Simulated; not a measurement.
# What PBE and r²SCAN cost for MgTa3B3I2

The system is a crystal of composition MgTa3B3I2. A run at the r²SCAN level (9 atoms, 12×12×2 k mesh) finished in 71 s, on 1 thread of an Arm Neoverse V2. Every run below took under five minutes.

Cell: 9 atoms, space group P3m1, edges of 3.362, 3.362 and 16.338 Å, angles of 90°, 90° and 120°, 17.77 Å³ per atom. Single points with forces and stress, computed with an electronic-structure code. Settings: no spin polarisation. Hardware for each run: 1 thread of an Arm Neoverse V2.

| Method | Basis | k mesh | Gap (eV) | Pressure (GPa) | Largest force (eV/Å) | Wall time |
| --- | --- | --- | --- | --- | --- | --- |
| PBE | PAW, 420 eV | 6×6×2 | none | 0.2 | 0.105 | 11 s |
| r²SCAN | PAW, 500 eV | 12×12×2 | none | −0.9 | 0.253 | 71 s |

No ratio is drawn from the two times, since the runs differ in settings.

The r²SCAN run was launched with `dft run input.yaml --threads 1 --pin off --max-ram 2560MiB --backend cpu --events-out ev --progress --plain --runs-dir out`.

Each time is the wall time of a single run on a shared host, where other jobs can slow it. The times of the program are those of a development build of December 2026. Results belong to these settings; their convergence is not shown here.
